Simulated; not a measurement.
# What PBE and CCSD(T) cost for Au2H3

Au2H3 has 5 atoms, and is taken here as neutral and with spin multiplicity 2. A run at the CCSD(T)/def2-TZVP level (98 basis functions) took 62 s, on 4 threads of an Arm Neoverse V1, building on an earlier run.

Neighbour distances: Au–Au 2.68 Å, Au–H 1.59 to 1.85 Å. Single points, run with an electronic-structure code. Settings: unrestricted; no search from other starts; core potential. Each one ran with 4 threads of an Arm Neoverse V1.

| Method | Basis | Energy (hartree) | Correlation energy (hartree) | Dipole (D) | Wall time | Notes |
| --- | --- | --- | --- | --- | --- | --- |
| PBE-D4 | def2-TZVP (98 functions) | −273.32067 | – | 0.49 | 2.2 s | started from an earlier run; also forces |
| B97M-V | def2-TZVP (98 functions) | −273.20149 | – | – | 7.0 s | started from an earlier run |
| r²SCAN-D4 | def2-TZVP (98 functions) | −273.35741 | – | – | 3.5 s | started from an earlier run |
| HF | def2-TZVPD (113 functions) | −271.24478 | – | – | 1.7 s |  |
| B3LYP-D4 | def2-TZVP (98 functions) | −273.34139 | – | – | 2.5 s | started from an earlier run |
| r²SCAN0-D4 | def2-TZVP (98 functions) | −273.22409 | – | – | 4.2 s | started from an earlier run |
| ωB97M-V | def2-TZVP (98 functions) | −273.02482 | – | – | 9.1 s | started from an earlier run |
| B2PLYP | def2-TZVP (98 functions) | −272.82397 | – | – | 4.4 s | no frozen orbitals; started from an earlier run |
| RPA@PBE | def2-TZVP (98 functions) | −272.40428 | −1.21678 | – | 3.4 s | no frozen orbitals; started from an earlier run |
| CCSD(T) | def2-TZVP (98 functions) | −272.13075 | −0.88960 | – | 62 s | no frozen orbitals; started from an earlier run |

No ratio to PBE-D4/def2-TZVP is drawn for the higher levels, since the runs differ in settings.

The CCSD(T)/def2-TZVP run was launched with `dft run in.yaml --threads 4 --pin off --events-out ev --progress --plain --max-ram 3916MiB`.

Times are wall-clock times, each measured once on a shared host, where other jobs can slow it. The times of the program are those of a development build of December 2026. The results hold for the settings shown, and need not be converged.
